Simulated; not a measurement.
# What PBE and CCSD(T) cost for AgHBr

AgHBr (SMILES Br.[Ag+]) has 3 atoms, and is taken here with a charge of +1 and with spin multiplicity 1. A run at the CCSD(T)/def2-TZVPPD level (130 basis functions) needed 13 s, on 2 threads of an Arm Neoverse V1. Every run below took under a minute.

Neighbour distances: Br–H 1.43 Å. No bond of normal length joins Ag and HBr, which come within 5.13 Å. Single points, computed with an electronic-structure code. Settings: def2-TZVPPD (130 functions); core potential. Each run used 2 threads of an Arm Neoverse V1.

| Method | Energy (hartree) | Correlation energy (hartree) | HOMO–LUMO gap (eV) | Wall time | Notes |
| --- | --- | --- | --- | --- | --- |
| PBE-D4 | −2721.06712 | – | – | 2.3 s |  |
| r²SCAN-D4 | −2721.47465 | – | – | 3.7 s |  |
| B3LYP-D4 | −2721.53340 | – | – | 4.3 s |  |
| PBE0-D4 | −2721.14879 | – | 1.76 | 1.8 s |  |
| ωB97M-V | −2721.24428 | – | – | 7.5 s |  |
| CCSD(T) | −2719.80223 | −0.91313 | – | 13 s | 9 frozen orbitals |

On like hardware and at like settings, r²SCAN-D4 took about 1.6 times as long as PBE-D4, ωB97M-V about 3.3 times and CCSD(T) about 5.6 times.

The CCSD(T) run was launched with `dft run in.yaml --threads 2 --pin off --events-out ev --progress --plain --max-ram 5222MiB`.

Times are wall-clock times, each measured once on a shared host, where other jobs can slow it. The times of the program are those of a development build of December 2026. Unless noted, its times include a search for a lower state from other starts. The results hold for the settings shown, and need not be converged.
